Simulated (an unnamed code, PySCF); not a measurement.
The cost of calculations on C4H5F3O

C4H5F3O (SMILES O=CCCC(F)(F)F) has 13 atoms, and is taken here as neutral and with spin multiplicity 1. A run at the CCSD(T)/def2-SVP level (137 basis functions) finished in 30 s in the unnamed code, on 4 threads of an Arm Neoverse V2.

Neighbour distances: C–F 1.34 to 1.35 Å, C–O 1.20 Å, C–C 1.51 to 1.53 Å, C–H 1.09 to 1.11 Å. NMR calculations with field gradients, computed with PySCF 2.14.0 (with in-house routines). Settings: density fitting.

Method     Basis                        Mean C shielding (ppm)  Mean H shielding (ppm)  HOMO–LUMO gap (eV)  Hardware                                             Notes
OPBE       pcSseg-1 (161 functions)     87.8                    27.39                   4.22                1 thread, Intel Xeon Platinum 8259CL (Cascade Lake)  continuum solvent, cyclohexane; also a triplet excitation
CAM-B3LYP  pcSseg-1 (161 functions)     81.4                    27.68                   9.69                1 thread, Arm Neoverse V2
PBE0       Sadlej pVTZ (237 functions)  94.2                    27.55                   6.81                1 thread, Intel Xeon Platinum 8259CL (Cascade Lake)

No ratio to OPBE/pcSseg-1 is drawn for CAM-B3LYP/pcSseg-1 or PBE0, since the runs differ in hardware or settings.

Another geometry was used too. Neighbour distances: C–F 1.34 to 1.35 Å, C–O 1.20 Å, C–C 1.51 to 1.52 Å, C–H 1.10 to 1.12 Å. Single points, computed with the unnamed code. Hardware for each run: 4 threads of an Arm Neoverse V2.

Method   Basis                       Energy (hartree)  Correlation energy (hartree)  Wall time  Notes
MP2      def2-TZVPP (318 functions)  −529.42269        −1.62554                      6.9 s      8 frozen orbitals
CCSD(T)  def2-SVP (137 functions)    −528.50664        −1.34632                      30 s       8 frozen orbitals

No ratio is drawn from the two times, since the runs differ in settings.

Another geometry was used too. Neighbour distances: C–F 1.34 to 1.35 Å, C–O 1.19 Å, C–C 1.51 to 1.53 Å, C–H 1.09 to 1.11 Å. Single point, run with the unnamed code. Settings: def2-SVP (137 functions); no search from other starts. r²SCAN-D4 took 1.6 s on 4 threads of an Arm Neoverse V2. Result: energy −529.54156 hartree.

The CCSD(T)/def2-SVP run was launched with:
    dft run input.yaml --threads 4 --pin off --max-ram 7830MiB --events-out events.jsonl --progress --plain --runs-dir runs

Times are wall-clock times, each measured once on a shared host, where other jobs can slow it. The unnamed code was a development build of December 2026, and later builds may differ in speed. Unless noted, its times include a search for a lower state from other starts. Results belong to these settings; their convergence is not shown here.
